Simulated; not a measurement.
# The cost of calculations on Ga15N16H

The system is a supercell of composition Ga15N16H. A run at the HSE06 level (32 atoms, 1×1×1 shifted k mesh) finished in 31 s, on one NVIDIA H100 GPU and 2 threads of an AMD EPYC 7R13 (Zen 3), building on an earlier run. Every run below took under a minute.

Cell: 32 atoms, edges of 6.437, 6.437 and 10.487 Å, angles of 90°, 90° and 120°, 11.76 Å³ per atom. Single points with forces, computed with an electronic-structure code. Settings: a 1×1×1 shifted k mesh; no spin polarisation. Each run used one NVIDIA H100 GPU and 2 threads of an AMD EPYC 7R13 (Zen 3).
- PBE (plane waves to 550 eV with PAW (an earlier set)): 17 s; gap 0.26 eV, largest force 0.023 eV/Å
- r²SCAN (plane waves to 500 eV with PAW (an earlier set)): 23 s; gap 0.29 eV, largest force 0.301 eV/Å
- HSE06 (plane waves to 420 eV with PAW (an earlier set); started from an earlier run; also populations and analysis of states): 31 s; gap 0.73 eV, largest force 0.401 eV/Å

No ratio to PBE is drawn for r²SCAN or HSE06, since the runs differ in settings. At one k point in this cell, the results of HSE06 may be off.

Each time is the wall time of a single run on a shared host, where other jobs can slow it. Other jobs may have used the GPU too. The program was a development build of December 2026, and later builds may differ in speed. Gaps lie between the cell's highest filled and lowest empty level on the k mesh. The 1×1×1 mesh is coarse, and a denser one would cost more. Results belong to these settings; their convergence is not shown here.
